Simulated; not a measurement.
# Timings for GaGe: PBE, full CI and more

GaGe has 2 atoms, and is taken here as neutral and with spin multiplicity 6, which need not be its ground state. A run at the full CI/cc-pVDZ level (54 basis functions) needed 94 s, on 1 thread of an AMD EPYC 7B13 (Zen 3). Every run below took under five minutes.

Neighbour distances: Ga–Ge 2.47 Å. Single points, computed with an electronic-structure code. Settings: cc-pVDZ (54 functions). Hardware for each run: 1 thread of an AMD EPYC 7B13 (Zen 3).

| Method | Energy (hartree) | Correlation energy (hartree) | Wall time | Notes |
| --- | --- | --- | --- | --- |
| PBE | −4000.96550 | – | 2.2 s | unrestricted |
| revPBE | −4001.27956 | – | 2.1 s | unrestricted |
| r²SCAN | −4001.55522 | – | 5.0 s | unrestricted |
| HF | −3998.41805 | – | 1.4 s | unrestricted |
| B3LYP | −4001.65793 | – | 2.7 s | unrestricted |
| PBE0 | −4001.06427 | – | 2.8 s | unrestricted |
| ωB97M-V | −4001.35281 | – | 7.5 s | unrestricted |
| B2PLYP | −4000.74177 | – | 2.4 s | 28 frozen orbitals; unrestricted |
| RPA@PBE | −3998.54341 | −0.15897 | 2.7 s | 28 frozen orbitals; unrestricted |
| SC-NEVPT2(7,8) | −3998.48583 | – | 4.8 s | frozen core; restricted open-shell |
| CCSD(T) | −3998.50315 | −0.08511 | 5.5 s | 28 frozen orbitals; unrestricted |
| CCSDT(Q) | −3998.50433 | −0.08628 | 11 s | 28 frozen orbitals; unrestricted |
| full CI | −3998.50281 | – | 94 s | 28 frozen orbitals; restricted open-shell |

No ratio to PBE is drawn for the higher levels, because of different settings or searches for a lower state. CCSDT(Q) lies 1.18 millihartree below CCSD(T).

The full CI run was launched with `dft run in.yaml --threads 1 --pin off --events-out ev --progress --plain --max-ram 2393MiB`.

Times are wall-clock times, each measured once on a shared host, where other jobs can slow it. The program was a development build of December 2026, and later builds may differ in speed. Unless noted, its times include a search for a lower state from other starts. The results hold for the settings shown, and need not be converged.
